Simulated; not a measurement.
What LDA and CCSD(T) cost for ZnSi2N2H8

ZnSi2N2H8 (SMILES [NH2][Zn][N]([SiH3])[SiH3]) has 13 atoms, and is taken here as neutral and with spin multiplicity 1. A run at the CCSD(T)/def2-TZVPP level (322 basis functions) needed 27 min, on 4 threads of an Arm Neoverse V1.

Neighbour distances: Zn–N 1.81 to 1.83 Å, Si–N 1.72 Å, Si–H 1.49 Å, N–H 1.01 Å. Single points, computed with an electronic-structure code. Hardware for each run: 4 threads of an Arm Neoverse V1.

Method     Basis                       Energy (hartree)  Correlation energy (hartree)  HOMO–LUMO gap (eV)  Dipole (D)  Wall time  Notes
LDA        def2-TZVPP (322 functions)  −2466.65951       –                             4.10                –           2.3 s
BLYP-D4    def2-TZVPP (322 functions)  −2472.87942       –                             4.10                –           3.7 s
B97M-V     def2-TZVPP (322 functions)  −2472.30071       –                             4.47                –           15 s
r²SCAN-D4  def2-TZVPP (322 functions)  −2472.69764       –                             4.69                1.75        9.0 s      also forces
HSE06-D4   def2-TZVPP (322 functions)  −2472.18240       –                             5.54                –           7.5 s
PBE0-D4    def2-TZVPP (322 functions)  −2472.20403       –                             6.32                –           7.0 s
ωB97X-V    def2-TZVPP (322 functions)  −2472.53171       –                             10.68               –           15 s
B2PLYP     def2-TZVPP (322 functions)  −2472.21542       –                             –                   –           12 s       21 frozen orbitals
MP2        def2-QZVPP (594 functions)  −2470.70644       −1.28188                      –                   –           58 s       21 frozen orbitals
RPA@PBE    def2-TZVPP (322 functions)  −2471.08932       −1.82840                      –                   –           9.5 s      21 frozen orbitals
CCSD(T)    def2-TZVPP (322 functions)  −2470.59706       −1.23947                      –                   –           27 min     21 frozen orbitals

At the same numerical settings on the same kind of machine, B2PLYP/def2-TZVPP took about 5.0 times as long as LDA/def2-TZVPP, RPA@PBE/def2-TZVPP about 4.1 times and CCSD(T)/def2-TZVPP about 690 times. No ratio to LDA/def2-TZVPP is drawn for r²SCAN-D4/def2-TZVPP or MP2/def2-QZVPP, since the runs differ in settings.

The CCSD(T)/def2-TZVPP run was launched with:
    dft run in.yaml --threads 4 --pin off --events-out ev --progress --plain --max-ram 11315MiB

Times are wall-clock times, each measured once on a host shared with other jobs, which makes it rough. The program was a development build of December 2026, and later builds may differ in speed. Unless noted, its times include a search for a lower state from other starts. Results belong to these settings; their convergence is not shown here.
